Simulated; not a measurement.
# The cost of calculations on Cd3ZnSe4

The system is a crystal of composition Cd3ZnSe4. A run at the HSE06 level (16 atoms, 3×3×3 k mesh) needed 3.2 min, on 16 threads of an Intel Xeon Platinum 8259CL (Cascade Lake). Every run below took under five minutes.

Cell: 16 atoms, space group Amm2, edges of 8.450 Å, angles of 60°, 26.66 Å³ per atom. Single points with analysis of states, run with an electronic-structure code. Settings: a 3×3×3 k mesh; no spin polarisation. Each one ran with 16 threads of an Intel Xeon Platinum 8259CL (Cascade Lake).

| Method | Basis | Gap (eV) | Wall time | Notes |
| --- | --- | --- | --- | --- |
| r²SCAN | PAW, 500 eV | 1.16 | 21 s |  |
| HSE06 | PAW, 420 eV | 1.64 | 3.2 min | also fields on a grid |

No ratio is drawn from the two times, since the runs differ in settings.

The HSE06 run was launched with `dft run input.yaml --threads 16 --pin off --max-ram 49152MiB --backend cpu --events-out ev --progress --plain --runs-dir out`.

Times are wall-clock times, each measured once on a shared host, where other jobs can slow it. The times of the program are those of a development build of December 2026. Gaps are read on the k mesh, which can miss the band edges. The results hold for the settings shown, and need not be converged.
